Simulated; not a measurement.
C5H10Si: results and run times by method

C5H10Si (SMILES C=C(C)C=C[SiH3]) has 16 atoms, and is taken here as neutral and with spin multiplicity 1. A run at the CCSD(T)/def2-SVP level (138 basis functions) took 11 s, on 2 threads of an Intel Xeon 6975P-C (Granite Rapids). Every run below took under a minute.

Neighbour distances: Si–C 1.87 Å, C–C 1.35 to 1.51 Å, Si–H 1.49 Å, C–H 1.09 to 1.10 Å. Single points, computed with an electronic-structure code. Each one ran with 2 threads of an Intel Xeon 6975P-C (Granite Rapids).

Method   Basis                       Energy (hartree)  Correlation energy (hartree)  Wall time  Notes
MP2      def2-TZVPP (337 functions)  −485.09089        −0.94965                      9.0 s      10 frozen orbitals
CCSD(T)  def2-SVP (138 functions)    −484.71102        −0.88498                      11 s       10 frozen orbitals

No ratio is drawn from the two times, since the runs differ in settings.

Another geometry was used too. Neighbour distances: Si–C 1.88 Å, C–C 1.34 to 1.50 Å, Si–H 1.47 Å, C–H 1.08 to 1.09 Å. Single point, computed with an electronic-structure code. Settings: def2-SVP (138 functions); no search from other starts. r²SCAN-D4 took 1.6 s on 2 threads of an Intel Xeon 6975P-C (Granite Rapids). Result: energy −485.60830 hartree, HOMO–LUMO gap 4.07 eV.

The CCSD(T)/def2-SVP run was launched with:
    dft run input.yaml --threads 2 --pin off --max-ram 5220MiB --events-out events.jsonl --progress --plain --runs-dir runs

Times are wall-clock times, each measured once on a host shared with other jobs, which makes it rough. The times of the program are those of a development build of December 2026. Unless noted, its times include a search for a lower state from other starts. Results belong to these settings; their convergence is not shown here.
